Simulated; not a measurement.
# Pb5H6O8 at 3 levels of theory: results, times and hardware

Pb5H6O8 has 19 atoms, and is taken here with a charge of −1 and with spin multiplicity 2. A run at the PBE0-D4/def2-TZVP level (534 basis functions) needed 8.0 s, on one NVIDIA H100 GPU and 2 threads of an AMD EPYC 7R13 (Zen 3).

Neighbour distances: Pb–Pb 3.35 to 3.43 Å, Pb–O 2.17 to 2.51 Å, O–H 0.98 to 1.06 Å. Single points, run with an electronic-structure code. Settings: def2-TZVP (534 functions); unrestricted; no search from other starts; density fitting; core potential. Each one ran with one NVIDIA H100 GPU and 2 threads of an AMD EPYC 7R13 (Zen 3).

| Method | Energy (hartree) | Wall time | Notes |
| --- | --- | --- | --- |
| PBE-D4 | −1570.02530 | 4.6 s | started from an earlier run |
| CAM-B3LYP-D4 | −1570.09028 | 13 s | started from an earlier run |
| PBE0-D4 | −1569.78712 | 8.0 s |  |

No ratio to PBE-D4 is drawn for CAM-B3LYP-D4 or PBE0-D4, because of different settings or a start from an earlier run. The highest filled level lies above zero in at least one run, where the extra charge is then held only by the finite basis.

The PBE0-D4 run was launched with `dft run in.yaml --threads 2 --pin off --events-out ev --progress --plain --max-ram 32768MiB --backend cuda --devices 0, --max-vram 18GiB`.

Each time is the wall time of a single run on a shared host, where other jobs can slow it. Other jobs may have used the GPU too. The program was a development build of December 2026, and later builds may differ in speed. The results hold for the settings shown, and need not be converged.
